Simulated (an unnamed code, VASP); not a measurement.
# How long does r²SCAN take for TaBi?

The system is a crystal of composition TaBi. A relaxation of cell and atoms at the r²SCAN level (6 atoms, 6×6×6 k mesh) finished in 3.1 min in the unnamed code, on 1 thread of an Intel Xeon Platinum 8259CL (Cascade Lake).

Starting cell: 6 atoms, space group P6/mmm, edges of 6.322, 6.322 and 3.505 Å, angles of 90°, 90° and 120°, 20.22 Å³ per atom. Relaxation of cell and atoms, computed with the unnamed code. Settings: plane waves to 500 eV with PAW; a 6×6×6 k mesh; no spin polarisation. r²SCAN took 3.1 min on 1 thread of an Intel Xeon Platinum 8259CL (Cascade Lake). Result: relaxed volume 28.15 Å³/atom, no gap.

Another cell: 6 atoms, space group P6/mmm, edges of 6.351, 6.351 and 3.525 Å, angles of 90°, 90° and 120°, 20.52 Å³ per atom. Single point with forces and stress, run with VASP 6.6.1. Settings: plane waves to 520 eV with PAW (Bi_d, Ta_pv); a 3×3×6 k mesh; no spin polarisation; PBE. Result: no gap, pressure 52.1 GPa.

The r²SCAN run was launched with `dft run input.yaml --threads 1 --pin off --max-ram 2560MiB --backend cpu --events-out ev --progress --plain --runs-dir out`.

Times are wall-clock times, each measured once on a host shared with other jobs, which makes it rough. The unnamed code was a development build of December 2026, and later builds may differ in speed. The results hold for the settings shown, and need not be converged.
